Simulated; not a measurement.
# ZrN3 at 11 levels of theory: results, times and hardware

ZrN3 has 4 atoms, and is taken here with a charge of +1 and with spin multiplicity 5, which need not be its ground state. A run at the CCSDT(Q)/def2-SVP level (73 basis functions) took 1.7 min, on one NVIDIA H100 GPU and 2 threads of an AMD EPYC 7R13 (Zen 3). Every run below took under five minutes.

Neighbour distances: Zr–N 1.77 to 2.32 Å, N–N 1.14 Å. Single points, computed with an electronic-structure code. Settings: def2-SVP (73 functions); core potential.

| Method | Energy (hartree) | Correlation energy (hartree) | Wall time | Hardware | Notes |
| --- | --- | --- | --- | --- | --- |
| LDA | −209.25410 | – | 8.5 s | 1 thread, AMD EPYC 7R13 (Zen 3) | unrestricted |
| PBE | −210.53549 | – | 19 s | 1 thread, AMD EPYC 7R13 (Zen 3) | unrestricted |
| r²SCAN | −210.63935 | – | 46 s | 1 thread, AMD EPYC 7R13 (Zen 3) | unrestricted; also forces |
| HF | −209.36220 | – | 13 s | 1 thread, AMD EPYC 7R13 (Zen 3) | unrestricted |
| B3LYP | −210.70953 | – | 17 s | 1 thread, AMD EPYC 7R13 (Zen 3) | unrestricted |
| PBE0 | −210.50369 | – | 14 s | 1 thread, AMD EPYC 7R13 (Zen 3) | unrestricted; also forces |
| ωB97M-V | −210.57229 | – | 64 s | 1 thread, AMD EPYC 7R13 (Zen 3) | unrestricted; also forces |
| B2PLYP | −210.38957 | – | 24 s | 1 thread, AMD EPYC 7R13 (Zen 3) | 7 frozen orbitals; unrestricted |
| RPA@PBE | −210.07793 | −0.75886 | 22 s | 1 thread, AMD EPYC 7R13 (Zen 3) | 7 frozen orbitals; unrestricted |
| CCSD(T) | −209.86752 | −0.51437 | 2.5 min | 1 thread, AMD EPYC 7R13 (Zen 3) | 7 frozen orbitals; restricted open-shell; also forces |
| CCSDT(Q) | −209.87307 | −0.51087 | 1.7 min | 1 × NVIDIA H100 + 2 threads, AMD EPYC 7R13 (Zen 3) | 7 frozen orbitals; unrestricted |

No ratio to PBE is drawn for the higher levels, because of different hardware or settings or searches for a lower state.

The CCSDT(Q) run was launched with `dft run in.yaml --threads 2 --pin off --events-out ev --progress --plain --max-ram 23808MiB --backend cuda --devices 0, --max-vram 18GiB`.

Each time is the wall time of a single run on a host shared with other jobs, which makes it rough. Other jobs may have used the GPU too. The program was a development build of December 2026, and later builds may differ in speed. Unless noted, its times include a search for a lower state from other starts. The results hold for the settings shown, and need not be converged.
